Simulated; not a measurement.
# What PBE and r²SCAN cost for La2Zr6O15

The system is a periodic cell of composition La2Zr6O15. A relaxation of cell and atoms at the r²SCAN level (23 atoms, 2×4×4 k mesh) took 99 s, on 8 threads of an Intel Xeon 6975P-C (Granite Rapids). Every run below took under five minutes.

Starting cell: 23 atoms, space group Cmm2, edges of 10.125, 5.062 and 5.062 Å, angles of 90°, 11.28 Å³ per atom. Relaxations of cell and atoms, computed with an electronic-structure code. Settings: a 2×4×4 k mesh; no spin polarisation.
- PBE (plane waves to 420 eV with PAW (an earlier set)): 2.2 min on 8 threads of an Intel Xeon Platinum 8259CL (Cascade Lake); relaxed volume 12.81 Å³/atom, gap 3.13 eV
- PBEsol (plane waves to 420 eV with PAW (an earlier set)): 2.2 min on 8 threads of an Intel Xeon Platinum 8259CL (Cascade Lake); relaxed volume 12.42 Å³/atom, gap 3.11 eV
- r²SCAN (plane waves to 500 eV with PAW (an earlier set)): 99 s on 8 threads of an Intel Xeon 6975P-C (Granite Rapids); relaxed volume 12.63 Å³/atom, gap 3.55 eV

No ratio to PBE is drawn for r²SCAN, since the runs differ in hardware and settings.

The r²SCAN run was launched with `dft run input.yaml --threads 8 --pin off --max-ram 24576MiB --backend cpu --events-out ev --progress --plain --runs-dir out`.

Each time is the wall time of a single run on a host shared with other jobs, which makes it rough. The times of the program are those of a development build of December 2026. Gaps are read on the k mesh, which can miss the band edges. Results belong to these settings; their convergence is not shown here.
